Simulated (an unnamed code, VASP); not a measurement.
# BaBr2: results and run times by method

The system is a slab of composition BaBr2. A run at the HSE06 level (3 atoms, 6×6×1 k mesh) finished in 52 s in the unnamed code, on one NVIDIA H100 GPU and 2 threads of an AMD EPYC 7R13 (Zen 3).

Cell: 3 atoms, edges of 4.952, 4.952 and 31.613 Å, angles of 90°, 90° and 120°. Single points with forces, stress and bands on a path, computed with the unnamed code. Settings: a 6×6×1 k mesh; no spin polarisation.

| Method | Basis | Gap (eV) | Largest force (eV/Å) | Wall time | Hardware | Notes |
| --- | --- | --- | --- | --- | --- | --- |
| PBE | PAW, 420 eV | 5.04 | 0.036 | 5.6 s | 2 threads, AMD EPYC 7R13 (Zen 3) |  |
| r²SCAN | PAW, 500 eV | 5.73 | 0.000 | 11 s | 2 threads, AMD EPYC 7R13 (Zen 3) |  |
| HSE06 | PAW, 420 eV | 6.17 | 0.017 | 52 s | 1 × NVIDIA H100 + 2 threads, AMD EPYC 7R13 (Zen 3) | also fields on a grid |
| PBE0 | PAW, 420 eV | 6.90 | 0.020 | 88 s | 1 × NVIDIA H100 + 2 threads, AMD EPYC 7R13 (Zen 3) | also fields on a grid |

No ratio to PBE is drawn for r²SCAN, HSE06 or PBE0, since the runs differ in hardware or settings. The gap is 1.13 eV wider with HSE06 than with PBE.

Another structure of this composition, at the start: 3 atoms, edges of 4.954, 4.954 and 31.613 Å, angles of 90°, 90° and 120°. Relaxations of the atoms and part of the cell, computed with the unnamed code. Settings: a 6×6×1 k mesh; no spin polarisation. Each one ran with one NVIDIA H100 GPU and 2 threads of an AMD EPYC 7R13 (Zen 3).

| Method | Basis | Gap (eV) | Wall time | Notes |
| --- | --- | --- | --- | --- |
| PBEsol | PAW, 420 eV | 5.11 | 48 s | also fields on a grid |
| r²SCAN | PAW, 500 eV | 5.73 | 18 s |  |

No ratio is drawn from the two times, since the runs differ in settings.

Cell: 3 atoms, edges of 4.952, 4.952 and 31.613 Å, angles of 90°, 90° and 120°. Single points with forces and stress, run with VASP 6.6.1. Settings: a 6×6×1 k mesh; no spin polarisation. Hardware for each run: 1 MPI rank on an AMD EPYC (Zen 5).

| Method | Basis | Gap (eV) | Largest force (eV/Å) | Notes |
| --- | --- | --- | --- | --- |
| PBE | PAW (Ba_sv, Br), 400 eV | 5.00 | 0.098 | also fields on a grid |
| r²SCAN | PAW (Ba_sv, Br), 440 eV | 5.69 | 0.060 |  |
| r²SCAN0 | PAW (Ba_sv, Br), 440 eV | 7.29 | 0.018 |  |

The starting cell is the same as just above. Relaxation of the atoms and part of the cell, computed with the unnamed code. Settings: plane waves to 420 eV with PAW; a 6×6×1 k mesh; no spin polarisation. HSE06 took 2.6 min on one NVIDIA H100 GPU and 2 threads of an AMD EPYC 7R13 (Zen 3). Result: gap 6.17 eV.

Each step of the r²SCAN0 run was launched with `mpirun -np 1 vasp_std > vasp.out`.

Times are wall-clock times, each measured once on a shared host, where other jobs can slow it. Other jobs may have used the GPU too. The times of the unnamed code are those of a development build of December 2026. Gaps lie between the cell's highest filled and lowest empty level on the k mesh. Results belong to these settings; their convergence is not shown here.
